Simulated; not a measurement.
# Ga2H2Br2F2: results and run times by method

Ga2H2Br2F2 (SMILES [Br][Ga-]1([Br])[F+][GaH2-][F+]1) has 8 atoms, and is taken here as neutral and with spin multiplicity 1. A run at the r²SCAN-D4/def2-SVP level (166 basis functions) needed 6.0 s, on 2 threads of an Arm Neoverse V1. Every run below took under ten seconds.

Neighbour distances: Ga–Br 2.26 Å, Ga–F 2.02 to 2.06 Å, Ga–H 1.52 to 1.53 Å. Single points, run with an electronic-structure code. Each one ran with 2 threads of an Arm Neoverse V1.
- r²SCAN-D4 (def2-SVP, 166 functions; no search from other starts): 6.0 s; energy −9197.76428 hartree, HOMO–LUMO gap 5.21 eV
- HF (STO-3G, 84 functions): 1.8 s; energy −9088.56842 hartree

No cost ratio is given, since the runs differ in settings.

The r²SCAN-D4/def2-SVP run was launched with `dft run input.yaml --threads 2 --pin off --max-ram 6090MiB --events-out events.jsonl --progress --plain --runs-dir runs`.

Each time is the wall time of a single run on a shared host, where other jobs can slow it. The program was a development build of December 2026, and later builds may differ in speed. Unless noted, its times include a search for a lower state from other starts. The results hold for the settings shown, and need not be converged.
